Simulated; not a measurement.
# How long does CCSD(T) take for C4H3ClO?

C4H3ClO (SMILES O=C=CC=CCl) has 9 atoms, and is taken here as neutral and with spin multiplicity 1. A run at the CCSD(T)/def2-SVP level (103 basis functions) finished in 11 s, on 2 threads of an Intel Xeon at 2.7 GHz. Every run below took under a minute.

Neighbour distances: C–Cl 1.74 Å, C–O 1.17 Å, C–C 1.33 to 1.45 Å, C–H 1.10 Å. Single points, computed with an electronic-structure code. Each one ran with 2 threads of an Intel Xeon at 2.7 GHz.

| Method | Basis | Energy (hartree) | Correlation energy (hartree) | Wall time | Notes |
| --- | --- | --- | --- | --- | --- |
| MP2 | def2-TZVPP (239 functions) | −688.66375 | −1.03966 | 6.6 s | 10 frozen orbitals |
| CCSD(T) | def2-SVP (103 functions) | −688.10142 | −0.90053 | 11 s | 10 frozen orbitals |

No ratio is drawn from the two times, since the runs differ in settings.

Another geometry was used too. Neighbour distances: C–Cl 1.72 Å, C–O 1.16 Å, C–C 1.31 to 1.44 Å, C–H 1.07 to 1.08 Å. Single point, run with an electronic-structure code. Settings: def2-SVP (103 functions); no search from other starts. r²SCAN-D4 took 1.5 s on 2 threads of an Intel Xeon at 2.7 GHz. Result: energy −689.12750 hartree.

The CCSD(T)/def2-SVP run was launched with `dft run input.yaml --threads 2 --pin off --max-ram 4350MiB --events-out events.jsonl --progress --plain --runs-dir runs`.

Each time is the wall time of a single run on a host shared with other jobs, which makes it rough. The times of the program are those of a development build of December 2026. Unless noted, its times include a search for a lower state from other starts. The results hold for the settings shown, and need not be converged.
